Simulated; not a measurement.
# Timings for CH2BGaN: r²SCAN and PBE0

CH2BGaN has 6 atoms, and is taken here with a charge of +1 and with spin multiplicity 3, which need not be its ground state. A run at the PBE0/def2-TZVPD level (183 basis functions) needed 15 s, on 1 thread of an Intel Xeon 6975P-C (Granite Rapids). Every run below took under a minute.

Neighbour distances: Ga–N 2.30 Å, C–N 1.16 Å, B–C 1.56 Å, B–H 1.20 Å. Single point, computed with an electronic-structure code. Settings: def2-TZVPD (183 functions); unrestricted. PBE0 took 15 s on 1 thread of an Intel Xeon 6975P-C (Granite Rapids). Result: energy −2042.97992 hartree.

Another geometry was used too. Neighbour distances: Ga–N 2.33 Å, C–N 1.15 Å, B–C 1.52 Å, B–H 1.16 Å. Single point, run with an electronic-structure code. Settings: def2-SVP (84 functions); unrestricted; no search from other starts. r²SCAN-D4 took 2.8 s on 1 thread of an Intel Xeon 6975P-C (Granite Rapids). Result: energy −2042.91913 hartree.

The PBE0/def2-TZVPD run was launched with `dft run input.yaml --threads 1 --pin off --max-ram 2610MiB --events-out events.jsonl --progress --plain --runs-dir runs`.

Times are wall-clock times, each measured once on a host shared with other jobs, which makes it rough. The times of the program are those of a development build of December 2026. Unless noted, its times include a search for a lower state from other starts. The results hold for the settings shown, and need not be converged.
